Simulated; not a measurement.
What PBE and PBE0 cost for V6H10O20

V6H10O20 has 36 atoms, and is taken here with a charge of +1 and with spin multiplicity 2. A run at the PBE0-D4/def2-SVP level (516 basis functions) finished in 36 s, on one NVIDIA H100 GPU and 2 threads of an AMD EPYC 7R13 (Zen 3). Every run below took under a minute.

Neighbour distances: V–V 2.61 to 3.35 Å, V–O 1.56 to 2.65 Å, O–O 1.42 Å, O–H 0.98 to 1.12 Å. No bond of normal length joins V5H7O16 and VH3O4, which come within 1.30 Å. Single points, computed with an electronic-structure code. Settings: unrestricted. Each run used one NVIDIA H100 GPU and 2 threads of an AMD EPYC 7R13 (Zen 3).

Method   Basis                     Energy (hartree)  Wall time  Notes
PBE-D4   def2-SVP (516 functions)  −7170.68630       29 s       no search from other starts; density fitting; started from an earlier run
PBE0-D4  def2-SVP (516 functions)  −7170.29733       36 s       no search from other starts; density fitting
ωB97M-V  STO-3G (218 functions)    −7096.59385       53 s       also forces

No ratio to PBE-D4/def2-SVP is drawn for PBE0-D4/def2-SVP or ωB97M-V/STO-3G, since the runs differ in settings. A busy host probably lengthened the runs of PBE-D4/def2-SVP and PBE0-D4/def2-SVP.

The PBE0-D4/def2-SVP run was launched with:
    dft run in.yaml --threads 2 --pin off --events-out ev --progress --plain --max-ram 32768MiB --backend cuda --devices 0, --max-vram 18GiB

Times are wall-clock times, each measured once on a shared host, where other jobs can slow it. Other jobs may have used the GPU too. The times of the program are those of a development build of December 2026. Unless noted, its times include a search for a lower state from other starts. The results hold for the settings shown, and need not be converged.
